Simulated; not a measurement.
Timings for CH3AlFN: PBE, CCSD(T) and more

CH3AlFN has 7 atoms, and is taken here with a charge of +1 and with spin multiplicity 2. A run at the CCSD(T)/def2-TZVPP level (177 basis functions) needed 4.6 min, on 2 threads of an Intel Xeon at 2.5 GHz. Every run below took under five minutes.

Neighbour distances include: Al–F 1.65 Å, Al–C 1.97 Å, C–N 1.28 Å, Al–H 1.58 Å. Single points, run with an electronic-structure code. Settings: unrestricted. Each one ran with 2 threads of an Intel Xeon at 2.5 GHz.

Method     Basis                       Energy (hartree)  Correlation energy (hartree)  Wall time  Notes
PBE-D4     def2-TZVPP (177 functions)  −436.38018        –                             6.5 s
r²SCAN-D4  def2-TZVPP (177 functions)  −436.60097        –                             14 s
B3LYP-D4   def2-TZVPP (177 functions)  −436.75129        –                             9.5 s
PBE0-D4    def2-TZVPP (177 functions)  −436.39575        –                             9.5 s
ωB97M-V    def2-TZVPP (177 functions)  −436.63752        –                             25 s
B2PLYP     def2-TZVPP (177 functions)  −436.47503        –                             23 s       8 frozen orbitals
MP2        def2-QZVPP (331 functions)  −435.94061        −0.68288                      68 s       8 frozen orbitals
CCSD(T)    def2-TZVPP (177 functions)  −435.94117        −0.69994                      4.6 min    8 frozen orbitals

No ratio to PBE-D4/def2-TZVPP is drawn for the higher levels, because of different settings or searches for a lower state. ⟨S²⟩ of the unrestricted determinant reaches 0.93, against 0.75 for a pure spin state. The T1 diagnostic reaches 0.046, so coupled cluster is less dependable here than usual.

The CCSD(T)/def2-TZVPP run was launched with:
    dft run in.yaml --threads 2 --pin off --events-out ev --progress --plain --max-ram 4352MiB

Times are wall-clock times, each measured once on a shared host, where other jobs can slow it. The program was a development build of December 2026, and later builds may differ in speed. Unless noted, its times include a search for a lower state from other starts. The results hold for the settings shown, and need not be converged.
